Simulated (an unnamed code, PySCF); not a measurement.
# Timings for C4H7BO2Si: r²SCAN, CCSD(T) and more

C4H7BO2Si (SMILES BO[SiH2]c1ccco1) has 15 atoms, and is taken here as neutral and with spin multiplicity 1. A run at the CCSD(T)/def2-SVP level (151 basis functions) took 42 s in the unnamed code, on 4 threads of an Arm Neoverse V1.

Neighbour distances include: Si–O 1.69 Å, Si–C 1.86 Å, C–O 1.35 to 1.38 Å, B–O 1.35 Å. Single points, computed with the unnamed code. Each run used 4 threads of an Arm Neoverse V1.
- MP2 (def2-TZVPP, 357 functions; 12 frozen orbitals): 12 s; energy −620.40074 hartree, correlation energy −1.31426 hartree
- CCSD(T) (def2-SVP, 151 functions; 12 frozen orbitals): 42 s; energy −619.75504 hartree, correlation energy −1.15679 hartree

No ratio is drawn from the two times, since the runs differ in settings.

Another geometry was used too. Neighbour distances include: Si–O 1.61 Å, Si–C 1.87 Å, C–O 1.34 to 1.36 Å, B–O 1.31 Å. NMR calculation with field gradients, run with PySCF 2.14.0 (with in-house routines). Settings: pcSseg-1 (178 functions); density fitting; PBE0. Result: mean C shielding 49.1 ppm, mean H shielding 25.31 ppm, HOMO–LUMO gap 6.48 eV.

Another geometry was used too. Neighbour distances include: Si–O 1.61 Å, Si–C 1.88 Å, C–O 1.34 to 1.36 Å, B–O 1.31 Å. Single point, computed with the unnamed code. Settings: def2-SVP (151 functions); no search from other starts. r²SCAN-D4 took 2.2 s on 4 threads of an Arm Neoverse V1. Result: energy −620.91401 hartree.

The CCSD(T)/def2-SVP run was launched with `dft run input.yaml --threads 4 --pin off --max-ram 7830MiB --events-out events.jsonl --progress --plain --runs-dir runs`.

Each time is the wall time of a single run on a shared host, where other jobs can slow it. The times of the unnamed code are those of a development build of December 2026. Unless noted, its times include a search for a lower state from other starts. Results belong to these settings; their convergence is not shown here.
